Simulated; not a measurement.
# Timings for EuIr: PBE and r²SCAN

The system is a crystal of composition EuIr. A run at the r²SCAN level (2 atoms, 10×10×10 k mesh) took 18 s, on 2 threads of an Arm Neoverse V2. Every run below took under a minute.

Cell: 2 atoms, space group Pm-3m, edges of 3.493 Å, angles of 90°, 21.30 Å³ per atom. Single points with forces, stress and populations, computed with an electronic-structure code. Settings: a 10×10×10 k mesh; spin-polarised. Each one ran with 2 threads of an Arm Neoverse V2.
- PBE (plane waves to 420 eV with PAW): 5.2 s; no gap, pressure 0.0 GPa, net moment 6.48 μB
- r²SCAN (plane waves to 500 eV with PAW; also fields on a grid): 18 s; no gap, pressure −1.1 GPa, net moment 6.48 μB

No ratio is drawn from the two times, since the runs differ in settings.

The r²SCAN run was launched with `dft run input.yaml --threads 2 --pin off --max-ram 2662MiB --backend cpu --events-out ev --progress --plain --runs-dir out`.

Each time is the wall time of a single run on a shared host, where other jobs can slow it. The program was a development build of December 2026, and later builds may differ in speed. With spin, its times can include a search for a lower state. Results belong to these settings; their convergence is not shown here.
